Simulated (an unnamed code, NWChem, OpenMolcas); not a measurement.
# The cost of calculations on SnSiH4OF

SnSiH4OF has 8 atoms, and is taken here with a charge of +1 and with spin multiplicity 1. A run at the CCSD(T)/def2-SVP level (92 basis functions) needed 50 s in the unnamed code, on 1 thread of an Arm Neoverse V1.

Neighbour distances include: Sn–F 1.93 Å, Sn–O 1.95 Å, Si–O 1.64 Å, Sn–H 1.74 Å. Single points, computed with the unnamed code. Settings: def2-SVP (92 functions); core potential. Hardware for each run: 1 thread of an Arm Neoverse V1.

| Method | Energy (hartree) | Correlation energy (hartree) | HOMO–LUMO gap (eV) | Wall time | Notes |
| --- | --- | --- | --- | --- | --- |
| PBE | −680.40211 | – | 0.56 | 9.0 s |  |
| revPBE | −680.66202 | – | 0.58 | 9.3 s |  |
| r²SCAN | −680.70131 | – | 0.70 | 20 s |  |
| HF | −678.37790 | – | 7.67 | 3.6 s |  |
| B3LYP | −680.81899 | – | 1.77 | 11 s |  |
| PBE0 | −680.42402 | – | 2.12 | 12 s |  |
| ωB97M-V | −680.58980 | – | 5.96 | 2.1 min |  |
| B2PLYP | −680.18556 | – | – | 20 s | 11 frozen orbitals |
| MP2 | −678.95878 | −0.58088 | – | 5.1 s | 11 frozen orbitals |
| RPA@PBE | −679.25986 | −0.96584 | – | 20 s | 11 frozen orbitals |
| CCSD(T) | −679.00757 | −0.62967 | – | 50 s | 11 frozen orbitals |

At the same numerical settings on the same kind of machine, ωB97M-V took about 14 times as long as PBE, MP2 about 0.57 times and RPA@PBE about 2.2 times. A ratio under one can come from fewer iterations or a quieter host. No ratio to PBE is drawn for B2PLYP or CCSD(T), because of different settings or searches for a lower state. MP2 gives 92 % of the correlation energy of CCSD(T).

The geometry is the same as above. Single points, computed with OpenMolcas 26.06. Settings: def2-SVP (92 functions); core potential. Hardware for each run: 1 thread of an Intel Xeon 6975P-C (Granite Rapids).

| Method | Energy (hartree) | Correlation energy (hartree) | HOMO–LUMO gap (eV) | Notes |
| --- | --- | --- | --- | --- |
| PBE | −680.40211 | – | 0.56 |  |
| r²SCAN | −680.70126 | – | 0.70 |  |
| HF | −678.37790 | – | 7.67 |  |
| B3LYP | −680.81899 | – | 1.77 |  |
| B2PLYP | −680.18556 | – | – | 11 frozen orbitals |
| MP2 | −678.95878 | −0.58088 | – | 11 frozen orbitals |
| CCSD(T) | −679.00757 | −0.62967 | – | 11 frozen orbitals |

MP2 gives 92 % of the correlation energy of CCSD(T).

The geometry is the same as above. Single points, run with NWChem 7.3.0. Settings: def2-SVP (92 functions); core potential. Hardware for each run: 1 thread of an Intel Xeon at 2.3 GHz.

| Method | Energy (hartree) | Correlation energy (hartree) | HOMO–LUMO gap (eV) | Notes |
| --- | --- | --- | --- | --- |
| SVWN5 | −678.04247 | – | – |  |
| HF | −678.37790 | – | 7.67 |  |
| PBE0 | −680.42402 | – | – |  |
| MP2 | −678.95878 | −0.58088 | – | 11 frozen orbitals |
| CCSD(T) | −679.00757 | −0.62967 | – | 11 frozen orbitals |

At the same numerical settings on the same kind of machine, PBE0 took about as long as SVWN5. No ratio to SVWN5 is drawn for MP2 or CCSD(T), since the runs differ in settings. MP2 gives 92 % of the correlation energy of CCSD(T).

The CCSD(T) (unnamed code) run was launched with `dft run job.yaml --threads 1 --pin off --max-ram 3480MiB --events-out events.jsonl --progress --plain --runs-dir runs`.

Each time is the wall time of a single run on a host shared with other jobs, which makes it rough. The unnamed code was a development build of December 2026, and later builds may differ in speed. Unless noted, its times include a search for a lower state from other starts. The results hold for the settings shown, and need not be converged.
